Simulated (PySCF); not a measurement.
# Timings for CH6B3N3O: PBE0 and B3LYP

CH6B3N3O (SMILES O=CN1BNBNB1) has 14 atoms, and is taken here as neutral and with spin multiplicity 1. A TDDFT calculation at the B3LYP/def2-SVPD level (211 basis functions) finished in 71 s in PySCF, on 1 thread of an Intel Xeon at 2.5 GHz. Every run below took under five minutes.

Neighbour distances include: C–O 1.20 Å, C–N 1.40 Å, B–N 1.42 to 1.46 Å, N–H 1.01 Å. TDDFT calculation with polarisability, computed with PySCF 2.14.0 (with in-house routines). Settings: def2-SVPD (211 functions); density fitting; continuum solvent, chloroform. B3LYP (6 singlets) took 71 s on 1 thread of an Intel Xeon at 2.5 GHz. Result: lowest singlet excitation 4.96 eV, HOMO–LUMO gap 6.55 eV.

The geometry is the same as above. NMR calculation with field gradients, computed with PySCF 2.14.0 (with in-house routines). Settings: pcSseg-1 (166 functions); density fitting; continuum solvent, chloroform. PBE0 took 54 s on 1 thread of an Intel Xeon at 2.5 GHz. Result: mean C shielding 7.3 ppm, mean H shielding 25.12 ppm, HOMO–LUMO gap 7.09 eV.

Each time is the wall time of a single run on a host shared with other jobs, which makes it rough. Results belong to these settings; their convergence is not shown here.
